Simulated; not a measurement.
# CH5InOSi at 11 levels of theory: results, times and hardware

CH5InOSi has 9 atoms, and is taken here as neutral and with spin multiplicity 1. A run at the CCSD(T)/def2-TZVPP level (224 basis functions) finished in 1.7 min, on 4 threads of an Arm Neoverse V2. Every run below took under five minutes.

Neighbour distances include: In–O 2.02 Å, Si–C 1.89 Å, C–O 1.39 Å, Si–H 1.49 Å. Single points, run with an electronic-structure code. Settings: core potential. Each one ran with 4 threads of an Arm Neoverse V2.

| Method | Basis | Energy (hartree) | Correlation energy (hartree) | HOMO–LUMO gap (eV) | Dipole (D) | Wall time | Notes |
| --- | --- | --- | --- | --- | --- | --- | --- |
| BLYP-D4 | def2-TZVPP (224 functions) | −595.98640 | – | 3.27 | – | 2.3 s |  |
| PBEsol-D3(BJ)-ATM | def2-TZVPP (224 functions) | −594.56611 | – | – | – | 1.8 s |  |
| B97M-V | def2-TZVPP (224 functions) | −595.94599 | – | 3.57 | – | 9.5 s |  |
| r²SCAN-D4 | def2-TZVPP (224 functions) | −596.02230 | – | 3.74 | 1.47 | 4.0 s | also forces |
| HSE06-D4 | def2-TZVPP (224 functions) | −595.77697 | – | 4.42 | – | 2.9 s |  |
| LC-ωPBE | def2-TZVPP (224 functions) | −595.89662 | – | 9.52 | – | 2.6 s |  |
| PBE0-D4 | def2-TZVPP (224 functions) | −595.79119 | – | 5.17 | – | 2.7 s |  |
| B2PLYP | def2-TZVPP (224 functions) | −595.62173 | – | – | – | 5.0 s | 11 frozen orbitals |
| MP2 | def2-QZVPP (416 functions) | −594.91580 | −1.04005 | – | – | 15 s | 11 frozen orbitals |
| RPA@PBE | def2-TZVPP (224 functions) | −595.08389 | −1.28838 | – | – | 5.5 s | 11 frozen orbitals |
| CCSD(T) | def2-TZVPP (224 functions) | −594.72584 | −0.86603 | – | – | 1.7 min | 11 frozen orbitals |

With matching settings and hardware, B2PLYP/def2-TZVPP took about 2.2 times as long as BLYP-D4/def2-TZVPP, RPA@PBE/def2-TZVPP about 2.4 times and CCSD(T)/def2-TZVPP about 45 times. No ratio to BLYP-D4/def2-TZVPP is drawn for r²SCAN-D4/def2-TZVPP or MP2/def2-QZVPP, since the runs differ in settings.

The CCSD(T)/def2-TZVPP run was launched with `dft run in.yaml --threads 4 --pin off --events-out ev --progress --plain --max-ram 10444MiB`.

Each time is the wall time of a single run on a shared host, where other jobs can slow it. The program was a development build of December 2026, and later builds may differ in speed. Unless noted, its times include a search for a lower state from other starts. Results belong to these settings; their convergence is not shown here.
